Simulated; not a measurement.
# What HF and r²SCAN cost for Si2NH

Si2NH has 4 atoms, and is taken here with a charge of +1 and with spin multiplicity 2. A run at the r²SCAN-D4/def2-SVP level (55 basis functions) needed 2.9 s, on 1 thread of an Arm Neoverse V1. Every run below took under ten seconds.

Neighbour distances: Si–N 1.74 Å, N–H 1.02 Å. Single points, computed with an electronic-structure code. Settings: unrestricted. Each one ran with 1 thread of an Arm Neoverse V1.
- r²SCAN-D4 (def2-SVP, 55 functions; no search from other starts): 2.9 s; energy −633.68120 hartree
- HF (STO-3G, 24 functions): 0.83 s; energy −625.32315 hartree

No ratio is drawn from the two times, since the runs differ in settings. ⟨S²⟩ of the unrestricted determinant reaches 1.00, against 0.75 for a pure spin state.

The r²SCAN-D4/def2-SVP run was launched with `dft run input.yaml --threads 1 --pin off --max-ram 2610MiB --events-out events.jsonl --progress --plain --runs-dir runs`.

Times are wall-clock times, each measured once on a shared host, where other jobs can slow it. The program was a development build of December 2026, and later builds may differ in speed. Unless noted, its times include a search for a lower state from other starts. The results hold for the settings shown, and need not be converged.
